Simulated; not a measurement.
# How long does CCSD(T) take for C6H8O?

C6H8O (SMILES CC1=CC(O)=CC1) has 15 atoms, and is taken here as neutral and with spin multiplicity 1. A run at the CCSD(T)/def2-SVP level (138 basis functions) took 77 s, on 2 threads of an Intel Xeon at 2.5 GHz (Skylake/Cascade Lake).

Neighbour distances: C–O 1.35 Å, C–C 1.35 to 1.51 Å, O–H 0.97 Å, C–H 1.09 to 1.11 Å. Single points, computed with an electronic-structure code. Hardware for each run: 2 threads of an Intel Xeon at 2.5 GHz (Skylake/Cascade Lake).

| Method | Basis | Energy (hartree) | Correlation energy (hartree) | Wall time | Notes |
| --- | --- | --- | --- | --- | --- |
| MP2 | def2-TZVPP (329 functions) | −308.02269 | −1.21181 | 42 s | 7 frozen orbitals |
| CCSD(T) | def2-SVP (138 functions) | −307.54777 | −1.08153 | 77 s | 7 frozen orbitals |

No ratio is drawn from the two times, since the runs differ in settings.

Another geometry was used too. Neighbour distances: C–O 1.36 Å, C–C 1.34 to 1.50 Å, O–H 0.96 Å, C–H 1.07 to 1.09 Å. Single point, run with an electronic-structure code. Settings: def2-SVP (138 functions); no search from other starts. r²SCAN-D4 took 6.9 s on 2 threads of an Intel Xeon at 2.5 GHz (Skylake/Cascade Lake). Result: energy −308.23945 hartree, HOMO–LUMO gap 3.91 eV.

The CCSD(T)/def2-SVP run was launched with `dft run input.yaml --threads 2 --pin off --max-ram 5220MiB --events-out events.jsonl --progress --plain --runs-dir runs`.

Each time is the wall time of a single run on a shared host, where other jobs can slow it. The program was a development build of December 2026, and later builds may differ in speed. Unless noted, its times include a search for a lower state from other starts. Results belong to these settings; their convergence is not shown here.
